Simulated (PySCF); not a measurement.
# C5H5F at 3 levels of theory: results, times and hardware

C5H5F (SMILES C=C=CC=CF) has 11 atoms, and is taken here as neutral and with spin multiplicity 1. An NMR calculation at the PBE0/def2-TZVPP level (256 basis functions) took 38 s in PySCF, on 1 thread of an Intel Xeon Platinum 8488C (Sapphire Rapids). Every run below took under a minute.

Neighbour distances: C–F 1.34 Å, C–C 1.29 to 1.45 Å, C–H 1.08 Å. NMR calculations, computed with PySCF 2.14.0 (with in-house routines). Settings: density fitting. Each run used 1 thread of an Intel Xeon Platinum 8488C (Sapphire Rapids).

| Method | Basis | Mean C shielding (ppm) | Mean H shielding (ppm) | HOMO–LUMO gap (eV) | Wall time | Notes |
| --- | --- | --- | --- | --- | --- | --- |
| BLYP | pcSseg-1 (127 functions) | 44.0 | 25.90 | 4.03 | 23 s | continuum solvent, chloroform |
| PW91 | pcSseg-1 (127 functions) | 47.8 | 25.85 | 4.02 | 44 s | also field gradients and a triplet excitation |
| PBE0 | def2-TZVPP (256 functions) | 55.6 | 25.79 | 5.99 | 38 s |  |

No ratio to BLYP/pcSseg-1 is drawn for PBE0/def2-TZVPP, since the runs differ in settings.

Each time is the wall time of a single run on a shared host, where other jobs can slow it. The results hold for the settings shown, and need not be converged.
